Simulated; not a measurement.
# What PBE and CCSD(T) cost for CHS2

CHS2 has 4 atoms, and is taken here with a charge of −1 and with spin multiplicity 1. A run at the CCSD(T)/def2-TZVPPD level (156 basis functions) finished in 17 s, on 2 threads of an Intel Xeon Platinum 8259CL (Cascade Lake). Every run below took under a minute.

Neighbour distances: S–S 2.03 Å, C–S 1.56 Å, S–H 1.39 Å. Single points, run with an electronic-structure code. Settings: def2-TZVPPD (156 functions). Each run used 2 threads of an Intel Xeon Platinum 8259CL (Cascade Lake).
- PBE-D4: 2.5 s; energy −834.64384 hartree
- r²SCAN-D4: 4.4 s; energy −834.94474 hartree
- B3LYP-D4: 4.2 s; energy −835.05913 hartree
- PBE0-D4: 3.5 s; energy −834.69210 hartree, HOMO–LUMO gap 4.13 eV
- ωB97M-V: 9.0 s; energy −834.95220 hartree
- CCSD(T) (11 frozen orbitals): 17 s; energy −833.98197 hartree, correlation energy −0.59159 hartree

At the same numerical settings on the same kind of machine, r²SCAN-D4 took about 1.8 times as long as PBE-D4, ωB97M-V about 3.7 times and CCSD(T) about 6.9 times.

The CCSD(T) run was launched with `dft run in.yaml --threads 2 --pin off --events-out ev --progress --plain --max-ram 4352MiB`.

Each time is the wall time of a single run on a shared host, where other jobs can slow it. The times of the program are those of a development build of December 2026. Unless noted, its times include a search for a lower state from other starts. The results hold for the settings shown, and need not be converged.
